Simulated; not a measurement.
# What PBE and PBE0 cost for C2H11N4Ta

C2H11N4Ta has 18 atoms, and is taken here with a charge of +1 and with spin multiplicity 2. A run at the PBE0-D4/def2-TZVP level (292 basis functions) finished in 30 s, on 4 threads of an Arm Neoverse V2. Every run below took under a minute.

Neighbour distances include: Ta–N 1.78 to 2.00 Å, C–N 1.42 Å, C–C 1.52 Å, N–H 1.02 Å. Single points, computed with an electronic-structure code. Settings: def2-TZVP (292 functions); unrestricted; no search from other starts; core potential. Each one ran with 4 threads of an Arm Neoverse V2.
- PBE-D4 (started from an earlier run): 20 s; energy −358.52169 hartree
- r²SCAN-D4 (started from an earlier run): 44 s; energy −358.70762 hartree
- PBE0-D4: 30 s; energy −358.47962 hartree

No ratio to PBE-D4 is drawn for r²SCAN-D4 or PBE0-D4, because of different settings or a start from an earlier run.

The PBE0-D4 run was launched with `dft run in.yaml --threads 4 --pin off --events-out ev --progress --plain --max-ram 4787MiB`.

Times are wall-clock times, each measured once on a host shared with other jobs, which makes it rough. The times of the program are those of a development build of December 2026. Results belong to these settings; their convergence is not shown here.
